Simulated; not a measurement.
# ZrN2 at 10 levels of theory: results, times and hardware

ZrN2 has 3 atoms, and is taken here as neutral and with spin multiplicity 5, which need not be its ground state. A run at the CCSDT(Q)/def2-SVP level (59 basis functions) needed 17 s, on one NVIDIA H100 GPU and 2 threads of an AMD EPYC 7R13 (Zen 3). Every run below took under five minutes.

Neighbour distances: Zr–N 1.95 Å. Single points, run with an electronic-structure code. Settings: def2-SVP (59 functions); unrestricted; core potential.

| Method | Energy (hartree) | Correlation energy (hartree) | Wall time | Hardware | Notes |
| --- | --- | --- | --- | --- | --- |
| PBE | −156.12017 | – | 45 s | 1 thread, AMD EPYC 7R13 (Zen 3) |  |
| r²SCAN | −156.18836 | – | 95 s | 1 thread, AMD EPYC 7R13 (Zen 3) |  |
| HF | −155.15175 | – | 6.5 s | 1 thread, AMD EPYC 7R13 (Zen 3) |  |
| B3LYP | −156.23504 | – | 11 s | 1 thread, AMD EPYC 7R13 (Zen 3) |  |
| PBE0 | −156.07754 | – | 5.5 s | 1 thread, AMD EPYC 7R13 (Zen 3) |  |
| ωB97M-V | −156.08403 | – | 1.9 min | 1 thread, AMD EPYC 7R13 (Zen 3) |  |
| B2PLYP | −155.94910 | – | 28 s | 1 thread, AMD EPYC 7R13 (Zen 3) | 6 frozen orbitals |
| RPA@PBE | −155.68195 | −0.61891 | 56 s | 1 thread, AMD EPYC 7R13 (Zen 3) | 6 frozen orbitals |
| CCSD(T) | −155.51273 | −0.36098 | 38 s | 1 thread, AMD EPYC 7R13 (Zen 3) | 6 frozen orbitals |
| CCSDT(Q) | −155.51911 | −0.36736 | 17 s | 1 × NVIDIA H100 + 2 threads, AMD EPYC 7R13 (Zen 3) | 6 frozen orbitals |

No ratio to PBE is drawn for the higher levels, because of different hardware or searches for a lower state. ⟨S²⟩ of the unrestricted determinant reaches 6.45, against 6.00 for a pure spin state. CCSDT(Q) lies 6.38 millihartree below CCSD(T). The T1 diagnostic reaches 0.081, so coupled cluster is less dependable here than usual.

The CCSDT(Q) run was launched with `dft run in.yaml --threads 2 --pin off --events-out ev --progress --plain --max-ram 16896MiB --backend cuda --devices 0, --max-vram 18GiB`.

Times are wall-clock times, each measured once on a shared host, where other jobs can slow it. Other jobs may have used the GPU too. The program was a development build of December 2026, and later builds may differ in speed. Unless noted, its times include a search for a lower state from other starts. Results belong to these settings; their convergence is not shown here.
